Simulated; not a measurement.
# Timings for BHCl2F2: r²SCAN and CAM-B3LYP

BHCl2F2 has 6 atoms, and is taken here as neutral and with spin multiplicity 1. A geometry optimisation at the CAM-B3LYP-D4/def2-SVP level (83 basis functions) took 24 s, on 2 threads of an Arm Neoverse N1.

Neighbour distances at the start: B–Cl 1.74 Å, B–F 1.30 to 1.32 Å, Cl–H 1.33 Å. No bond of normal length joins BClF2 and HCl, which come within 2.12 Å. Geometry optimisation, run with an electronic-structure code. Settings: def2-SVP (83 functions). CAM-B3LYP-D4 took 24 s on 2 threads of an Arm Neoverse N1. Result: energy −1145.21177 hartree, dipole 1.10 D.

Neighbour distances at the start: B–Cl 1.74 Å, B–F 1.31 to 1.33 Å, Cl–H 1.33 Å. No bond of normal length joins BClF2 and HCl, which come within 2.12 Å. Geometry optimisation, run with an electronic-structure code. Settings: 6-31G* (85 functions). r²SCAN took 30 s on 2 threads of an Arm Neoverse V1. Result: energy −1145.49726 hartree, dipole 1.48 D.

The CAM-B3LYP-D4/def2-SVP run was launched with `dft run input.yaml --threads 2 --pin off --max-ram 3072MiB --backend cpu --events-out ev --progress --plain --runs-dir out`.

Each time is the wall time of a single run on a shared host, where other jobs can slow it. The times of the program are those of a development build of December 2026. Unless noted, its times include a search for a lower state from other starts. The results hold for the settings shown, and need not be converged.
